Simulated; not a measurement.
Ge15SiC16 at 2 levels of theory: results, times and hardware

The system is a periodic cell of composition Ge15SiC16. A run at the HSE06 level (128 atoms, 1×1×1 k mesh) needed 56 s, on one NVIDIA GB200 GPU and 8 threads of an Arm Neoverse V2. Every run below took under a minute.

Cell: 128 atoms, edges of 12.874 Å, angles of 60°, 11.79 Å³ per atom. Single points with forces, populations and analysis of states, computed with an electronic-structure code. Settings: a 1×1×1 k mesh; no spin polarisation. Each run used one NVIDIA GB200 GPU and 8 threads of an Arm Neoverse V2.

Method  Basis        Gap (eV)  Largest force (eV/Å)  Wall time
r²SCAN  PAW, 500 eV  1.85      0.095                 5.5 s
HSE06   PAW, 420 eV  2.38      0.096                 56 s

No cost ratio is given, since the runs differ in settings.

The HSE06 run was launched with:
    dft run in.yaml --threads 8 --pin off --max-ram 118750MiB --runs-dir r --events-out ev --progress --plain --backend cuda --devices 0, --max-vram 170GiB

Times are wall-clock times, each measured once on a shared host, where other jobs can slow it. Other jobs may have used the GPU too. The program was a development build of December 2026, and later builds may differ in speed. Gaps are read on the k mesh, which can miss the band edges. The results hold for the settings shown, and need not be converged.
